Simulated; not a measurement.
# Timings for AgP3: PBE and r²SCAN

The system is a crystal of composition AgP3. A run at the r²SCAN level (8 atoms, 12×12×2 k mesh) finished in 25 s, on 1 thread of an Intel Xeon Platinum 8488C (Sapphire Rapids).

Cell: 8 atoms, space group P-3m1, edges of 3.245, 3.245 and 19.373 Å, angles of 90°, 90° and 120°, 22.08 Å³ per atom. Single points with forces and stress, computed with an electronic-structure code. Settings: no spin polarisation. Each one ran with 1 thread of an Intel Xeon Platinum 8488C (Sapphire Rapids).

| Method | Basis | k mesh | Gap (eV) | Pressure (GPa) | Largest force (eV/Å) | Wall time |
| --- | --- | --- | --- | --- | --- | --- |
| PBE | PAW, 420 eV | 6×6×1 | none | 0.3 | 0.057 | 3.2 s |
| r²SCAN | PAW, 500 eV | 12×12×2 | none | −1.2 | 0.324 | 25 s |

No cost ratio is given, since the runs differ in settings.

The r²SCAN run was launched with `dft run input.yaml --threads 1 --pin off --max-ram 2560MiB --backend cpu --events-out ev --progress --plain --runs-dir out`.

Times are wall-clock times, each measured once on a shared host, where other jobs can slow it. The program was a development build of December 2026, and later builds may differ in speed. Results belong to these settings; their convergence is not shown here.
